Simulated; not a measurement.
# C2H7GaO2: results and run times by method

C2H7GaO2 has 12 atoms, and is taken here with a charge of −1 and with spin multiplicity 2. A run at the PBE0-DH/6-31G level (77 basis functions) finished in 19 s, on 4 threads of an Arm Neoverse V1.

Neighbour distances include: Ga–O 1.87 to 2.22 Å, Ga–C 1.98 Å, C–O 1.35 to 1.50 Å, Ga–H 1.52 Å. The geometry need not be a minimum. Single point with forces, run with an electronic-structure code. Settings: def2-mTZVP (143 functions); unrestricted. BHLYP-D4 took 6.0 s on 4 threads of an Arm Neoverse V1. Result: energy −2155.61180 hartree.

Another geometry was used too. Neighbour distances include: Ga–O 2.01 Å, Ga–C 2.04 Å, C–O 1.32 to 1.70 Å, Ga–H 1.33 Å. No bond of normal length joins C2H6GaO2 and H, which come within 1.44 Å. The geometry need not be a minimum. Single point with forces, run with an electronic-structure code. Settings: 6-31G (77 functions); unrestricted. PBE0-DH (13 frozen orbitals) took 19 s on 4 threads of an Arm Neoverse V1. Result: energy −2154.46592 hartree.

The PBE0-DH/6-31G run was launched with `dft run in.yaml --threads 4 --pin off --events-out ev --progress --plain --max-ram 10444MiB`.

Each time is the wall time of a single run on a shared host, where other jobs can slow it. The program was a development build of December 2026, and later builds may differ in speed. Unless noted, its times include a search for a lower state from other starts. Results belong to these settings; their convergence is not shown here.
